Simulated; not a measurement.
# Timings for CH4FGeSi: HF and r²SCAN

CH4FGeSi (SMILES [CH][SiH2].[F][GeH]) has 8 atoms, and is taken here as neutral and with spin multiplicity 2. A run at the r²SCAN-D4/def2-SVP level (98 basis functions) took 4.8 s, on 2 threads of an Intel Xeon Platinum 8259CL (Cascade Lake). Every run below took under ten seconds.

Neighbour distances include: Ge–F 1.82 Å, Si–C 1.77 Å, Ge–H 1.67 Å, Si–H 1.48 to 1.49 Å. No bond of normal length joins CH3Si and GeHF, which come within 2.85 Å. Single points, run with an electronic-structure code. Settings: unrestricted. Each one ran with 2 threads of an Intel Xeon Platinum 8259CL (Cascade Lake).

| Method | Basis | Energy (hartree) | Wall time | Notes |
| --- | --- | --- | --- | --- |
| r²SCAN-D4 | def2-SVP (98 functions) | −2506.11802 | 4.8 s | no search from other starts |
| HF | STO-3G (41 functions) | −2474.87897 | 3.6 s |  |

No cost ratio is given, since the runs differ in settings. ⟨S²⟩ of the unrestricted determinant reaches 1.52, against 0.75 for a pure spin state.

The r²SCAN-D4/def2-SVP run was launched with `dft run input.yaml --threads 2 --pin off --max-ram 4350MiB --events-out events.jsonl --progress --plain --runs-dir runs`.

Times are wall-clock times, each measured once on a shared host, where other jobs can slow it. The program was a development build of December 2026, and later builds may differ in speed. Unless noted, its times include a search for a lower state from other starts. The results hold for the settings shown, and need not be converged.
